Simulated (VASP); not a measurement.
# Ti8N7: results and run times by method

The system is a supercell of composition Ti8N7. A run at the r²SCAN level (15 atoms, 4×4×4 k mesh) needed 41 min in VASP, with 1 MPI rank on an AMD EPYC (Zen 5).

Cell: 15 atoms, edges of 6.006 Å, angles of 60°, 10.21 Å³ per atom. Single points with forces and stress, computed with VASP 6.6.1. Settings: a 4×4×4 k mesh; no spin polarisation. Hardware for each run: 1 MPI rank on an AMD EPYC (Zen 5).
- PBE (plane waves to 520 eV with PAW (N, Ti_sv)): 14 min; no gap, pressure −0.2 GPa, largest force 0.031 eV/Å
- PBEsol (plane waves to 520 eV with PAW (N, Ti_sv)): 11 min; no gap, pressure −8.2 GPa, largest force 0.165 eV/Å
- r²SCAN (plane waves to 580 eV with PAW (N, Ti_sv)): 41 min; no gap, pressure −1.9 GPa, largest force 0.141 eV/Å

No ratio to PBE is drawn for r²SCAN, since the runs differ in settings. The time of r²SCAN includes a first step with PBE, which took 12 min.

Each step of the r²SCAN run was launched with `mpirun -np 1 vasp_std > vasp.out`.

Each time is the wall time of a single run on a host shared with other jobs, which makes it rough. The results hold for the settings shown, and need not be converged.
